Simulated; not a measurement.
# CH5AlNO: results and run times by method

CH5AlNO has 9 atoms, and is taken here as neutral and with spin multiplicity 2. A run at the r²SCAN-D4/def2-SVP level (85 basis functions) took 2.1 s, on 2 threads of an Arm Neoverse V2. Every run below took under ten seconds.

Neighbour distances include: Al–O 1.64 Å, Al–N 1.85 Å, C–N 1.23 Å, Al–H 1.56 to 1.57 Å. Single points, computed with an electronic-structure code. Settings: unrestricted. Each run used 2 threads of an Arm Neoverse V2.

| Method | Basis | Energy (hartree) | Wall time | Notes |
| --- | --- | --- | --- | --- |
| r²SCAN-D4 | def2-SVP (85 functions) | −413.16324 | 2.1 s | no search from other starts |
| HF | STO-3G (29 functions) | −406.83090 | 0.12 s |  |

No cost ratio is given, since the runs differ in settings. ⟨S²⟩ of the unrestricted determinant reaches 1.04, against 0.75 for a pure spin state.

The r²SCAN-D4/def2-SVP run was launched with `dft run input.yaml --threads 2 --pin off --max-ram 4350MiB --events-out events.jsonl --progress --plain --runs-dir runs`.

Times are wall-clock times, each measured once on a host shared with other jobs, which makes it rough. The times of the program are those of a development build of December 2026. Unless noted, its times include a search for a lower state from other starts. The results hold for the settings shown, and need not be converged.
